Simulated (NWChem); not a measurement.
# Timings for C2H3F2S: HF and B3LYP

C2H3F2S (SMILES F[CH]SCF) has 8 atoms, and is taken here as neutral and with spin multiplicity 2. A run at the B3LYP/6-31G* level (85 basis functions) finished in 57 s in NWChem, on 1 thread of an AMD EPYC 7B13 (Zen 3). Every run below took under a minute.

Neighbour distances: C–S 1.72 to 1.83 Å, C–F 1.34 to 1.35 Å, C–H 1.08 to 1.09 Å. Single points with forces, run with NWChem 7.3.0. Settings: unrestricted. Hardware for each run: 1 thread of an AMD EPYC 7B13 (Zen 3).

| Method | Basis | Energy (hartree) | Dipole (D) | Wall time | Notes |
| --- | --- | --- | --- | --- | --- |
| HF | 3-21G (55 functions) | −670.31759 | 3.38 | 5.1 s |  |
| B3LYP | 6-31G* (85 functions) | −675.79346 | 2.50 | 57 s | Cartesian functions |

No cost ratio is given, since the runs differ in settings.

The B3LYP/6-31G* run was launched with `nwchem c2h3f2s.nw > c2h3f2s.out`.

Times are wall-clock times, each measured once on a shared host, where other jobs can slow it. Results belong to these settings; their convergence is not shown here.
